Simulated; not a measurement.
# C4H2BrFO: results and run times by method

C4H2BrFO (SMILES Fc1ccoc1Br) has 9 atoms, and is taken here as neutral and with spin multiplicity 1. A run at the CCSD(T)/def2-SVP level (126 basis functions) took 48 s, on 2 threads of an Intel Xeon at 2.7 GHz.

Neighbour distances include: C–Br 1.86 Å, C–F 1.33 Å, C–O 1.36 to 1.37 Å, C–C 1.38 to 1.43 Å. Single points, run with an electronic-structure code. Each one ran with 2 threads of an Intel Xeon at 2.7 GHz.

| Method | Basis | Energy (hartree) | Correlation energy (hartree) | Wall time | Notes |
| --- | --- | --- | --- | --- | --- |
| MP2 | def2-TZVPP (262 functions) | −2900.79896 | −1.37798 | 20 s | 15 frozen orbitals |
| CCSD(T) | def2-SVP (126 functions) | −2899.88777 | −1.16968 | 48 s | 15 frozen orbitals |

No ratio is drawn from the two times, since the runs differ in settings.

Another geometry was used too. Neighbour distances include: C–Br 1.86 Å, C–F 1.33 Å, C–O 1.34 Å, C–C 1.36 to 1.42 Å. Single point, computed with an electronic-structure code. Settings: def2-SVP (126 functions); no search from other starts. r²SCAN-D4 took 3.6 s on 2 threads of an Intel Xeon at 2.7 GHz. Result: energy −2902.07137 hartree.

The CCSD(T)/def2-SVP run was launched with `dft run input.yaml --threads 2 --pin off --max-ram 4350MiB --events-out events.jsonl --progress --plain --runs-dir runs`.

Each time is the wall time of a single run on a shared host, where other jobs can slow it. The times of the program are those of a development build of December 2026. Unless noted, its times include a search for a lower state from other starts. The results hold for the settings shown, and need not be converged.
